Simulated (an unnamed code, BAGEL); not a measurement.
# What HF and B3LYP5 cost for CH3BFNS

CH3BFNS (SMILES BN=C(F)S) has 8 atoms, and is taken here as neutral and with spin multiplicity 3, which need not be its ground state. A run at the B3LYP5/def2-SVP level (89 basis functions) took 7.0 s in the unnamed code, on 2 threads of an Arm Neoverse V2. Every run below took under ten seconds.

Neighbour distances include: C–S 1.75 Å, C–F 1.34 Å, C–N 1.22 Å, B–N 1.37 Å. Single point with forces, computed with the unnamed code. Settings: def2-SVP (89 functions); restricted open-shell. B3LYP5 took 7.0 s on 2 threads of an Arm Neoverse V2. Result: energy −616.92438 hartree, dipole 2.07 D.

Neighbour distances include: C–S 1.75 Å, C–F 1.34 Å, C–N 1.22 Å, B–N 1.37 Å. Single point, run with BAGEL 1.2.2. Settings: cc-pVDZ (89 functions); restricted open-shell; density fitting with qzvpp-jkfit. HF took 4.2 s on 1 thread of an Intel Xeon Platinum 8488C (Sapphire Rapids). Result: energy −615.51594 hartree, dipole 0.84 D.

The B3LYP5/def2-SVP run was launched with `dft run in.yaml --threads 2 --pin off --events-out ev --progress --plain --max-ram 4352MiB`.

Times are wall-clock times, each measured once on a host shared with other jobs, which makes it rough. The times of the unnamed code are those of a development build of December 2026. Unless noted, its times include a search for a lower state from other starts. The results hold for the settings shown, and need not be converged.
